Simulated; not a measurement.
# Timings for C6H4Si: PBE, B3LYP and more

C6H4Si (SMILES c1ccc2c(c1)[Si]2) has 11 atoms, and is taken here as neutral and with spin multiplicity 1. A geometry optimisation at the B3LYP-D4/def2-TZVPP level (284 basis functions) took 27 s, on 4 threads of an Intel Xeon 6975P-C (Granite Rapids).

Neighbour distances at the start: Si–C 1.86 Å, C–C 1.40 to 1.43 Å, C–H 1.10 Å. Geometry optimisations, computed with an electronic-structure code.

| Method | Basis | Energy (hartree) | Dipole (D) | Wall time | Hardware |
| --- | --- | --- | --- | --- | --- |
| PBE-D4 | def2-SVP (122 functions) | −519.77213 | 1.90 | 5.1 s | 4 threads, Intel Xeon Platinum 8488C (Sapphire Rapids) |
| r²SCAN-D4 | def2-TZVPP (284 functions) | −520.38710 | 2.00 | 19 s | 4 threads, Intel Xeon 6975P-C (Granite Rapids) |
| HF | 6-31G* (117 functions) | −518.37794 | 2.00 | 8.5 s | 4 threads, Intel Xeon Platinum 8488C (Sapphire Rapids) |
| B3LYP-D4 | def2-TZVPP (284 functions) | −520.59138 | 1.67 | 27 s | 4 threads, Intel Xeon 6975P-C (Granite Rapids) |
| PBE0-D4 | def2-TZVPP (284 functions) | −520.15821 | 1.86 | 56 s | 4 threads, Intel Xeon Platinum 8375C (Ice Lake) |

No ratio to PBE-D4/def2-SVP is drawn for r²SCAN-D4/def2-TZVPP, B3LYP-D4/def2-TZVPP or PBE0-D4/def2-TZVPP, since the runs differ in hardware and settings.

The B3LYP-D4/def2-TZVPP run was launched with `dft run input.yaml --threads 4 --pin off --max-ram 10240MiB --backend cpu --events-out ev --progress --plain --runs-dir out`.

Each time is the wall time of a single run on a host shared with other jobs, which makes it rough. The program was a development build of December 2026, and later builds may differ in speed. Unless noted, its times include a search for a lower state from other starts. Results belong to these settings; their convergence is not shown here.
